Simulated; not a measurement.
# How long does RPA@PBE take for Ag2F?

Ag2F has 3 atoms, and is taken here with a charge of +1 and with spin multiplicity 3, which need not be its ground state. A run at the RPA@PBE/def2-TZVP level (111 basis functions) needed 2.4 s, on 4 threads of an Intel Xeon Platinum 8259CL (Cascade Lake), building on an earlier run. Every run below took under a minute.

Neighbour distances: Ag–F 2.06 Å. Single points, run with an electronic-structure code. Settings: def2-TZVP (111 functions); unrestricted; no search from other starts; core potential; started from an earlier run. Each run used 4 threads of an Intel Xeon Platinum 8259CL (Cascade Lake).

| Method | Energy (hartree) | Correlation energy (hartree) | Wall time | Notes |
| --- | --- | --- | --- | --- |
| LDA | −392.35138 | – | 0.75 s |  |
| PBE-D4 | −393.45194 | – | 1.4 s |  |
| r²SCAN-D4 | −393.57096 | – | 3.2 s |  |
| CAM-B3LYP-D4 | −393.41158 | – | 4.2 s |  |
| r²SCAN0-D4 | −393.46733 | – | 3.6 s |  |
| ωB97X-V | −393.40350 | – | 13 s |  |
| RPA@PBE | −392.92544 | −1.64343 | 2.4 s | 1 frozen orbital |

No ratio to PBE-D4 is drawn for the higher levels, because of a start from an earlier run.

The RPA@PBE run was launched with `dft run in.yaml --threads 4 --pin off --events-out ev --progress --plain --max-ram 3916MiB`.

Each time is the wall time of a single run on a shared host, where other jobs can slow it. The program was a development build of December 2026, and later builds may differ in speed. The results hold for the settings shown, and need not be converged.
